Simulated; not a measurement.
# What PBE0 and ωB97M-V cost for C6H18ClHfN3

C6H18ClHfN3 has 29 atoms, and is taken here as neutral and with spin multiplicity 1. A run at the ωB97M-V/def2-TZVPP level (629 basis functions) needed 6.9 s, on one NVIDIA H100 GPU and 4 threads of an AMD EPYC 7R13 (Zen 3). Every run below took under a minute.

Neighbour distances at the start include: Hf–Cl 2.31 Å, Hf–N 1.98 to 1.99 Å, Hf–C 2.76 to 2.90 Å, C–N 1.45 to 1.46 Å. Geometry optimisation, run with an electronic-structure code. Settings: def2-TZVP (464 functions); core potential. PBE0-D4 took 51 s on one NVIDIA H100 GPU and 11 threads of an AMD EPYC 7R13 (Zen 3). Result: energy −911.65445 hartree, dipole 2.93 D.

Another geometry was used too. Neighbour distances include: Hf–Cl 2.32 Å, Hf–N 2.00 Å, Hf–C 2.79 to 2.86 Å, C–N 1.45 to 1.46 Å. Single point with forces, computed with an electronic-structure code. Settings: def2-TZVPP (629 functions); core potential. ωB97M-V took 6.9 s on one NVIDIA H100 GPU and 4 threads of an AMD EPYC 7R13 (Zen 3). Result: energy −911.92371 hartree, dipole 1.82 D.

The PBE0-D4/def2-TZVP run was launched with `dft run in.yaml --threads 11 --pin off --events-out ev --progress --plain --max-ram 174080MiB --backend cuda --devices 0, --max-vram 75GiB`.

Each time is the wall time of a single run on a shared host, where other jobs can slow it. Other jobs may have used the GPU too. The times of the program are those of a development build of December 2026. Unless noted, its times include a search for a lower state from other starts. The results hold for the settings shown, and need not be converged.
